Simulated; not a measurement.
# The cost of calculations on Ta16CuN16

The system is a supercell of composition Ta16CuN16. A run at the r²SCAN level (33 atoms, 3×3×3 k mesh) needed 17 s, on 8 threads of an Intel Xeon 6975P-C (Granite Rapids). Every run below took under a minute.

Cell: 33 atoms, edges of 7.648 Å, angles of 109.5°, 10.44 Å³ per atom. Single points with forces, computed with an electronic-structure code. Settings: a 3×3×3 k mesh; no spin polarisation. Each one ran with 8 threads of an Intel Xeon 6975P-C (Granite Rapids).

| Method | Basis | Gap (eV) | Largest force (eV/Å) | Wall time |
| --- | --- | --- | --- | --- |
| LDA | PAW (an earlier set), 420 eV | none | 0.155 | 8.8 s |
| PBEsol | PAW (an earlier set), 420 eV | none | 0.085 | 8.7 s |
| r²SCAN | PAW (an earlier set), 500 eV | none | 0.434 | 17 s |

No ratio to LDA is drawn for r²SCAN, since the runs differ in settings.

The r²SCAN run was launched with `dft run input.yaml --threads 8 --pin off --max-ram 18841MiB --backend cpu --events-out ev --progress --plain --runs-dir out`.

Each time is the wall time of a single run on a host shared with other jobs, which makes it rough. The program was a development build of December 2026, and later builds may differ in speed. Results belong to these settings; their convergence is not shown here.
